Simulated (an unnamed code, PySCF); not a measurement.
# Timings for CHF: PBE, CCSDT(Q) and more

CHF has 3 atoms, and is taken here as neutral and with spin multiplicity 3, which need not be its ground state. A run at the CCSDT(Q)/cc-pVTZ level (74 basis functions) took 23 s in the unnamed code, on one NVIDIA H100 GPU and 2 threads of an AMD EPYC 7R13 (Zen 3).

Neighbour distances: C–F 1.30 Å, C–H 1.13 Å. Single points, computed with the unnamed code. Settings: unrestricted.

| Method | Basis | Energy (hartree) | Correlation energy (hartree) | Wall time | Hardware | Notes |
| --- | --- | --- | --- | --- | --- | --- |
| LDA | cc-pVTZ (74 functions) | −137.42108 | – | 0.33 s | 1 thread, AMD EPYC 7R13 (Zen 3) |  |
| PBE | cc-pVTZ (74 functions) | −138.28417 | – | 0.63 s | 1 thread, AMD EPYC 7R13 (Zen 3) |  |
| r²SCAN | cc-pVTZ (74 functions) | −138.37183 | – | 1.1 s | 1 thread, AMD EPYC 7R13 (Zen 3) |  |
| HF | cc-pVTZ (74 functions) | −137.80773 | – | 0.21 s | 1 thread, AMD EPYC 7R13 (Zen 3) |  |
| B3LYP | cc-pVTZ (74 functions) | −138.43123 | – | 0.63 s | 1 thread, AMD EPYC 7R13 (Zen 3) |  |
| PBE0 | cc-pVTZ (74 functions) | −138.28759 | – | 0.63 s | 1 thread, AMD EPYC 7R13 (Zen 3) |  |
| ωB97M-V | cc-pVTZ (74 functions) | −138.38165 | – | 2.0 s | 1 thread, AMD EPYC 7R13 (Zen 3) |  |
| B2PLYP | cc-pVTZ (74 functions) | −138.34065 | – | 0.84 s | 1 thread, AMD EPYC 7R13 (Zen 3) | 2 frozen orbitals |
| RPA@PBE | cc-pVTZ (74 functions) | −138.37208 | −0.59225 | 0.81 s | 1 thread, AMD EPYC 7R13 (Zen 3) | 2 frozen orbitals |
| CCSD(T) | cc-pVTZ (74 functions) | −138.19419 | −0.38646 | 2.6 s | 1 thread, AMD EPYC 7R13 (Zen 3) | 2 frozen orbitals |
| CCSD(T) | def2-QZVPP (144 functions) | −138.23722 | −0.41545 | 8.0 s | 4 threads, Arm Neoverse V1 | 2 frozen orbitals |
| CCSDT(Q) | cc-pVTZ (74 functions) | −138.19519 | −0.38746 | 23 s | 1 × NVIDIA H100 + 2 threads, AMD EPYC 7R13 (Zen 3) | 2 frozen orbitals |

No ratio to PBE/cc-pVTZ is drawn for the higher levels, because of different hardware or settings or searches for a lower state. CCSDT(Q)/cc-pVTZ lies 1.00 millihartree below CCSD(T)/cc-pVTZ.

Another geometry was used too. Neighbour distances: C–F 1.46 Å, C–H 1.14 Å. Single points, run with PySCF 2.14.0 (with in-house routines). Settings: unrestricted. Each one ran with 1 thread of an Intel Xeon Platinum 8581C (Emerald Rapids).

| Method | Basis | Energy (hartree) | Correlation energy (hartree) | Dipole (D) | Notes |
| --- | --- | --- | --- | --- | --- |
| HF | aug-cc-pVTZ (115 functions) | −137.79462 | – | 1.90 | density fitting |
| B3LYP-D3(BJ) | ma-def2-TZVP (76 functions) | −138.42982 | – | 1.44 | density fitting |
| MP2 | aug-cc-pVTZ (115 functions) | −138.16872 | −0.37405 | – | 2 frozen orbitals |
| CCSD(T) | aug-cc-pVTZ (115 functions) | −138.19542 | −0.40076 | – | 2 frozen orbitals |

No ratio to HF/aug-cc-pVTZ is drawn for B3LYP-D3(BJ)/ma-def2-TZVP, MP2/aug-cc-pVTZ or CCSD(T)/aug-cc-pVTZ, since the runs differ in settings. MP2/aug-cc-pVTZ gives 93 % of the correlation energy of CCSD(T)/aug-cc-pVTZ.

The CCSDT(Q)/cc-pVTZ run was launched with `dft run in.yaml --threads 2 --pin off --events-out ev --progress --plain --max-ram 24576MiB --backend cuda --devices 0, --max-vram 18GiB`.

Times are wall-clock times, each measured once on a shared host, where other jobs can slow it. Other jobs may have used the GPU too. The times of the unnamed code are those of a development build of December 2026. Unless noted, its times include a search for a lower state from other starts. Results belong to these settings; their convergence is not shown here.
